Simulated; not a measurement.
# How long does r²SCAN take for MgRh?

The system is a crystal of composition MgRh. A run at the r²SCAN level (2 atoms, 18×18×10 k mesh) took 13 s, on 1 thread of an Intel Xeon at 2.7 GHz.

Cell: 2 atoms, space group P-6m2, edges of 2.928, 2.928 and 4.185 Å, angles of 90°, 90° and 120°, 15.54 Å³ per atom. Single points with forces and stress, run with an electronic-structure code. Settings: an 18×18×10 k mesh; no spin polarisation. Hardware for each run: 1 thread of an Intel Xeon at 2.7 GHz.
- PBE (plane waves to 420 eV with PAW; also bands on a path, DOS, Bader charges, populations and fields on a grid): 27 s; no gap, pressure 0.0 GPa
- r²SCAN (plane waves to 500 eV with PAW): 13 s; no gap, pressure −3.4 GPa

No cost ratio is given, since the runs differ in settings.

The r²SCAN run was launched with `dft run input.yaml --threads 1 --pin off --max-ram 2560MiB --backend cpu --events-out ev --progress --plain --runs-dir out`.

Times are wall-clock times, each measured once on a host shared with other jobs, which makes it rough. The times of the program are those of a development build of December 2026. Results belong to these settings; their convergence is not shown here.
